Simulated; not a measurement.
# How long does CCSD(T) take for CH3FSSn?

CH3FSSn has 7 atoms, and is taken here with a charge of +1 and with spin multiplicity 2. A run at the CCSD(T)/def2-SVP level (87 basis functions) needed 2.3 min, on 1 thread of an Arm Neoverse V2. Every run below took under five minutes.

Neighbour distances: Sn–S 2.41 Å, Sn–F 1.96 Å, C–S 1.82 Å, C–H 1.09 Å. Single points, run with an electronic-structure code. Settings: def2-SVP (87 functions); unrestricted; core potential. Hardware for each run: 1 thread of an Arm Neoverse V2.

| Method | Energy (hartree) | Correlation energy (hartree) | Wall time | Notes |
| --- | --- | --- | --- | --- |
| PBE | −751.42999 | – | 38 s |  |
| revPBE | −751.68307 | – | 27 s |  |
| r²SCAN | −751.73244 | – | 81 s |  |
| HF | −749.45942 | – | 20 s |  |
| B3LYP | −751.83670 | – | 43 s |  |
| PBE0 | −751.46710 | – | 46 s |  |
| ωB97M-V | −751.62214 | – | 4.2 min |  |
| B2PLYP | −751.21077 | – | 35 s | 11 frozen orbitals |
| MP2 | −749.98122 | −0.52180 | 18 s | 11 frozen orbitals |
| CCSD(T) | −750.03889 | −0.57946 | 2.3 min | 11 frozen orbitals |

No ratio to PBE is drawn for the higher levels, because of different settings or searches for a lower state. MP2 gives 90 % of the correlation energy of CCSD(T).

The CCSD(T) run was launched with `dft run in.yaml --threads 1 --pin off --max-ram 2610MiB --events-out events.jsonl --progress --plain --runs-dir runs`.

Times are wall-clock times, each measured once on a shared host, where other jobs can slow it. The times of the program are those of a development build of December 2026. Unless noted, its times include a search for a lower state from other starts. The results hold for the settings shown, and need not be converged.
